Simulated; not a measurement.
# Timings for C3H9Cl3Ga3N3: PBE, PBE0 and more

C3H9Cl3Ga3N3 has 21 atoms, and is taken here as neutral and with spin multiplicity 3, which need not be its ground state. A run at the PBE0-D4/def2-TZVP level (495 basis functions) took 17 s, on one NVIDIA H100 GPU and 2 threads of an AMD EPYC 7R13 (Zen 3). Every run below took under a minute.

Neighbour distances: Ga–Cl 2.16 Å, Ga–N 1.84 Å, C–N 1.47 Å, C–H 1.11 Å. Single points, run with an electronic-structure code. Settings: unrestricted; no search from other starts. Hardware for each run: one NVIDIA H100 GPU and 2 threads of an AMD EPYC 7R13 (Zen 3).

| Method | Basis | Energy (hartree) | Wall time | Notes |
| --- | --- | --- | --- | --- |
| PBE-D4 | def2-TZVP (495 functions) | −7437.69768 | 9.5 s | density fitting; started from an earlier run |
| r²SCAN-D4 | def2-TZVP (495 functions) | −7439.18838 | 16 s | density fitting; started from an earlier run |
| HSE06-D4 | cc-pVDZ (264 functions) | −7437.66191 | 23 s |  |
| PBE0-D4 | def2-TZVP (495 functions) | −7437.92371 | 17 s | density fitting |

No ratio to PBE-D4/def2-TZVP is drawn for r²SCAN-D4/def2-TZVP, HSE06-D4/cc-pVDZ or PBE0-D4/def2-TZVP, because of different settings or a start from an earlier run.

The PBE0-D4/def2-TZVP run was launched with `dft run in.yaml --threads 2 --pin off --events-out ev --progress --plain --max-ram 32768MiB --backend cuda --devices 0, --max-vram 18GiB`.

Times are wall-clock times, each measured once on a shared host, where other jobs can slow it. Other jobs may have used the GPU too. The times of the program are those of a development build of December 2026. Results belong to these settings; their convergence is not shown here.
